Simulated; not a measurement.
# How long does r²SCAN take for Zn2Si3N3?

The system is a crystal of composition Zn2Si3N3. A run at the r²SCAN level (16 atoms, 12×12×1 k mesh) took 2.8 min, on 1 thread of an AMD EPYC 7571. Every run below took under five minutes.

Cell: 16 atoms, space group P-3m1, edges of 2.882, 2.882 and 34.329 Å, angles of 90°, 90° and 120°, 15.44 Å³ per atom. Single points with forces and stress, run with an electronic-structure code. Settings: a 12×12×1 k mesh; no spin polarisation. Each one ran with 1 thread of an AMD EPYC 7571.
- PBE (plane waves to 420 eV with PAW): 64 s; no gap, pressure 0.0 GPa, largest force 0.016 eV/Å
- r²SCAN (plane waves to 500 eV with PAW): 2.8 min; no gap, pressure −3.5 GPa, largest force 0.440 eV/Å

No cost ratio is given, since the runs differ in settings.

The r²SCAN run was launched with `dft run input.yaml --threads 1 --pin off --max-ram 2560MiB --backend cpu --events-out ev --progress --plain --runs-dir out`.

Each time is the wall time of a single run on a host shared with other jobs, which makes it rough. The program was a development build of December 2026, and later builds may differ in speed. Results belong to these settings; their convergence is not shown here.
